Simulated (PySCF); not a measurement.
# How long does PBE0 take for C4H10AlCl2N2O2?

C4H10AlCl2N2O2 (SMILES CC(N)=[O+][Al-]([Cl])([Cl])[O+]=C(C)N) has 21 atoms, and is taken here with a charge of +1 and with spin multiplicity 1. An NMR calculation at the PBE0/pcSseg-1 level (258 basis functions) took 61 s in PySCF, on 1 thread of an Arm Neoverse V1.

Neighbour distances include: Al–Cl 2.11 Å, Al–O 1.81 Å, C–O 1.27 Å, C–N 1.31 Å. NMR calculations, run with PySCF 2.14.0 (with in-house routines). Settings: density fitting. Each run used 1 thread of an Arm Neoverse V1.
- KT2 (pcSseg-2, 557 functions): 5.0 min; mean C shielding 81.7 ppm, mean H shielding 26.72 ppm, HOMO–LUMO gap 5.14 eV
- PBE0 (pcSseg-1, 258 functions; continuum solvent, chloroform): 61 s; mean C shielding 79.2 ppm, mean H shielding 26.72 ppm, HOMO–LUMO gap 8.09 eV

No cost ratio is given, since the runs differ in settings.

Times are wall-clock times, each measured once on a shared host, where other jobs can slow it. The results hold for the settings shown, and need not be converged.
